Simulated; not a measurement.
# TcOF4: results and run times by method

TcOF4 has 6 atoms, and is taken here with a charge of −1 and with spin multiplicity 3, which need not be its ground state. A run at the PBE0-D4/def2-TZVPD level (240 basis functions) finished in 7.0 s, on 4 threads of an Arm Neoverse V2, building on an earlier run. Every run below took under five minutes.

Neighbour distances: Tc–F 1.87 to 1.93 Å, Tc–O 1.68 Å. Single points, run with an electronic-structure code. Settings: unrestricted; no search from other starts. Hardware for each run: 4 threads of an Arm Neoverse V2.

| Method | Basis | Energy (hartree) | Wall time | Notes |
| --- | --- | --- | --- | --- |
| PBE-D4 | def2-TZVPD (240 functions) | −555.48476 | 4.0 s | core potential; started from an earlier run |
| revPBE-D4 | def2-TZVPD (240 functions) | −555.80781 | 4.0 s | core potential; started from an earlier run |
| r²SCAN-D4 | def2-TZVPD (240 functions) | −555.74013 | 8.5 s | core potential; started from an earlier run |
| HF | STO-3G (52 functions) | −4629.16293 | 0.60 s |  |
| LC-ωPBE | def2-TZVPD (240 functions) | −555.61854 | 12 s | core potential; started from an earlier run |
| PBE0-D4 | def2-TZVPD (240 functions) | −555.39712 | 7.0 s | core potential; started from an earlier run |
| ωB97M-V | def2-TZVPD (240 functions) | −555.65502 | 62 s | core potential; started from an earlier run |

No ratio to PBE-D4/def2-TZVPD is drawn for the higher levels, because of a start from an earlier run. The highest filled level lies above zero in at least one run, where the extra charge is then held only by the finite basis. ⟨S²⟩ of the unrestricted determinant reaches 2.64, against 2.00 for a pure spin state.

The PBE0-D4/def2-TZVPD run was launched with `dft run in.yaml --threads 4 --pin off --events-out ev --progress --plain --max-ram 3916MiB`.

Times are wall-clock times, each measured once on a host shared with other jobs, which makes it rough. The times of the program are those of a development build of December 2026. Results belong to these settings; their convergence is not shown here.
